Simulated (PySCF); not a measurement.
# What PW91 and B3LYP cost for C5H11BO3

C5H11BO3 (SMILES COC1CC(C)OBO1) has 20 atoms, and is taken here as neutral and with spin multiplicity 1. An NMR calculation at the B3LYP/6-31G* level (148 basis functions) took 20 s in PySCF, on 1 thread of an Arm Neoverse V1.

Neighbour distances include: C–O 1.40 to 1.42 Å, B–O 1.34 to 1.36 Å, C–C 1.53 Å, C–H 1.09 to 1.11 Å. NMR calculations, computed with PySCF 2.14.0 (with in-house routines). Settings: 6-31G* (148 functions); density fitting. Each one ran with 1 thread of an Arm Neoverse V1.
- PW91: 40 s; mean C shielding 136.2 ppm, mean H shielding 29.36 ppm, HOMO–LUMO gap 6.58 eV
- B3LYP: 20 s; mean C shielding 137.3 ppm, mean H shielding 29.59 ppm, HOMO–LUMO gap 8.81 eV

No cost ratio is given, since the runs differ in settings.

Each time is the wall time of a single run on a host shared with other jobs, which makes it rough. Results belong to these settings; their convergence is not shown here.
